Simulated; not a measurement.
# CH2NaO2: results and run times by method

CH2NaO2 (SMILES O.[O][C][Na]) has 6 atoms, and is taken here as neutral and with spin multiplicity 2. A run at the r²SCAN-D4/def2-SVP level (67 basis functions) needed 3.9 s, on 1 thread of an AMD EPYC 7R43 (Zen 3). Every run below took under ten seconds.

Neighbour distances: Na–C 2.45 Å, C–O 1.18 Å, O–H 0.96 to 0.97 Å. No bond of normal length joins CNaO and H2O, which come within 1.96 Å. Single points, run with an electronic-structure code. Settings: unrestricted. Hardware for each run: 1 thread of an AMD EPYC 7R43 (Zen 3).
- r²SCAN-D4 (def2-SVP, 67 functions; no search from other starts): 3.9 s; energy −351.66606 hartree
- HF (STO-3G, 26 functions): 0.38 s; energy −345.95943 hartree

No cost ratio is given, since the runs differ in settings.

The r²SCAN-D4/def2-SVP run was launched with `dft run input.yaml --threads 1 --pin off --max-ram 2610MiB --events-out events.jsonl --progress --plain --runs-dir runs`.

Times are wall-clock times, each measured once on a host shared with other jobs, which makes it rough. The program was a development build of December 2026, and later builds may differ in speed. Unless noted, its times include a search for a lower state from other starts. Results belong to these settings; their convergence is not shown here.
